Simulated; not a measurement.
# PoO: results and run times by method

The system is a crystal of composition PoO. A run at the r²SCAN level (2 atoms, 10×10×10 k mesh) needed 4.4 s, on 2 threads of an Arm Neoverse V2. Every run below took under ten seconds.

Cell: 2 atoms, space group Pm-3m, edges of 3.232 Å, angles of 90°, 16.88 Å³ per atom. Single points with forces, stress and populations, computed with an electronic-structure code. Settings: plane waves to 600 eV with PAW; a 10×10×10 k mesh; no spin polarisation. Hardware for each run: 2 threads of an Arm Neoverse V2.
- LDA: 2.0 s; no gap, pressure −8.0 GPa
- PBEsol: 2.2 s; no gap, pressure −5.2 GPa
- r²SCAN (also fields on a grid): 4.4 s; no gap, pressure −2.5 GPa

No ratio to LDA is drawn for r²SCAN, since the runs differ in settings.

The r²SCAN run was launched with `dft run input.yaml --threads 2 --pin off --max-ram 3072MiB --backend cpu --events-out ev --progress --plain --runs-dir out`.

Each time is the wall time of a single run on a shared host, where other jobs can slow it. The times of the program are those of a development build of December 2026. Results belong to these settings; their convergence is not shown here.
